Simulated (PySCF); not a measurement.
# What BHandHLYP and PBE0 cost for C4H8F2O

C4H8F2O (SMILES COCCC(F)F) has 15 atoms, and is taken here as neutral and with spin multiplicity 1. An NMR calculation at the PBE0/pcSseg-1 level (159 basis functions) took 18 s in PySCF, on 1 thread of an Arm Neoverse V2. Every run below took under a minute.

Neighbour distances: C–F 1.36 Å, C–O 1.41 Å, C–C 1.52 Å, C–H 1.09 to 1.10 Å. NMR calculations with field gradients, run with PySCF 2.14.0 (with in-house routines). Settings: pcSseg-1 (159 functions); density fitting.
- BHandHLYP: 16 s on 1 thread of an Arm Neoverse V1; mean C shielding 114.7 ppm, mean H shielding 28.45 ppm, HOMO–LUMO gap 11.38 eV
- PBE0 (also fields on a grid): 18 s on 1 thread of an Arm Neoverse V2; mean C shielding 113.3 ppm, mean H shielding 28.22 ppm, HOMO–LUMO gap 9.09 eV

No cost ratio is given, since the runs differ in hardware and settings.

Times are wall-clock times, each measured once on a host shared with other jobs, which makes it rough. Results belong to these settings; their convergence is not shown here.
